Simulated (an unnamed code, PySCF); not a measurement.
# Timings for C5H6F3P: revPBE, CCSD(T) and more

C5H6F3P (SMILES C=CC1PC1C(F)(F)F) has 15 atoms, and is taken here as neutral and with spin multiplicity 1. A run at the CCSD(T)/def2-SVP level (160 basis functions) needed 60 s in the unnamed code, on 4 threads of an Arm Neoverse V2.

Neighbour distances include: C–P 1.85 to 1.87 Å, C–F 1.34 to 1.35 Å, C–C 1.32 to 1.51 Å, P–H 1.40 Å. NMR calculations with field gradients, computed with PySCF 2.14.0 (with in-house routines). Settings: density fitting. Each run used 1 thread of an Arm Neoverse V1.
- revPBE (6-311G**, 206 functions; also a triplet excitation): mean C shielding 95.6 ppm, mean H shielding 28.39 ppm, HOMO–LUMO gap 4.55 eV
- PBE0 (pcSseg-1, 190 functions; also fields on a grid): mean C shielding 94.4 ppm, mean H shielding 27.97 ppm, HOMO–LUMO gap 6.54 eV
- X3LYP (pcSseg-1, 190 functions): mean C shielding 88.7 ppm, mean H shielding 28.17 ppm, HOMO–LUMO gap 6.26 eV

No ratio to revPBE/6-311G** is drawn for PBE0/pcSseg-1 or X3LYP/pcSseg-1, since the runs differ in settings.

Another geometry was used too. Neighbour distances include: C–P 1.86 to 1.89 Å, C–F 1.33 to 1.34 Å, C–C 1.34 to 1.50 Å, P–H 1.43 Å. Single points, run with the unnamed code. Each run used 4 threads of an Arm Neoverse V2.
- MP2 (def2-TZVPP, 374 functions; 13 frozen orbitals): 12 s; energy −833.76354 hartree, correlation energy −1.70115 hartree
- CCSD(T) (def2-SVP, 160 functions; 13 frozen orbitals): 60 s; energy −832.79273 hartree, correlation energy −1.43431 hartree

No ratio is drawn from the two times, since the runs differ in settings.

Another geometry was used too. Neighbour distances include: C–P 1.85 to 1.88 Å, C–F 1.34 to 1.35 Å, C–C 1.32 to 1.52 Å, P–H 1.40 Å. Single point, computed with the unnamed code. Settings: def2-SVP (160 functions); no search from other starts. r²SCAN-D4 took 2.1 s on 4 threads of an Arm Neoverse V2. Result: energy −834.24715 hartree.

The CCSD(T)/def2-SVP run was launched with `dft run input.yaml --threads 4 --pin off --max-ram 7830MiB --events-out events.jsonl --progress --plain --runs-dir runs`.

Times are wall-clock times, each measured once on a shared host, where other jobs can slow it. The unnamed code was a development build of December 2026, and later builds may differ in speed. Unless noted, its times include a search for a lower state from other starts. The results hold for the settings shown, and need not be converged.
